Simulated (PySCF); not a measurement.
# C5H6F2: results and run times by method

C5H6F2 (SMILES C=CC(F)C(=C)F) has 13 atoms, and is taken here as neutral and with spin multiplicity 1. An NMR calculation at the B3LYP/pcSseg-1 level (149 basis functions) needed 12 s in PySCF, on 1 thread of an Arm Neoverse V2. Every run below took under a minute.

Neighbour distances: C–F 1.33 to 1.37 Å, C–C 1.33 to 1.50 Å, C–H 1.09 to 1.11 Å. NMR calculations, run with PySCF 2.14.0 (with in-house routines). Settings: pcSseg-1 (149 functions); density fitting. Each run used 1 thread of an Arm Neoverse V2.
- B97-D: 17 s; mean C shielding 57.2 ppm, mean H shielding 26.17 ppm, HOMO–LUMO gap 4.86 eV
- KT2: 18 s; mean C shielding 64.3 ppm, mean H shielding 26.01 ppm, HOMO–LUMO gap 4.82 eV
- B3LYP: 12 s; mean C shielding 52.1 ppm, mean H shielding 26.10 ppm, HOMO–LUMO gap 6.60 eV
- BHandHLYP: 11 s; mean C shielding 57.0 ppm, mean H shielding 26.09 ppm, HOMO–LUMO gap 9.29 eV
- WP04: 12 s; mean C shielding 46.0 ppm, mean H shielding 26.38 ppm, HOMO–LUMO gap 6.07 eV

With matching settings and hardware, B3LYP took about 0.71 times as long as B97-D. A ratio under one can come from fewer iterations or a quieter host.

Times are wall-clock times, each measured once on a shared host, where other jobs can slow it. Results belong to these settings; their convergence is not shown here.
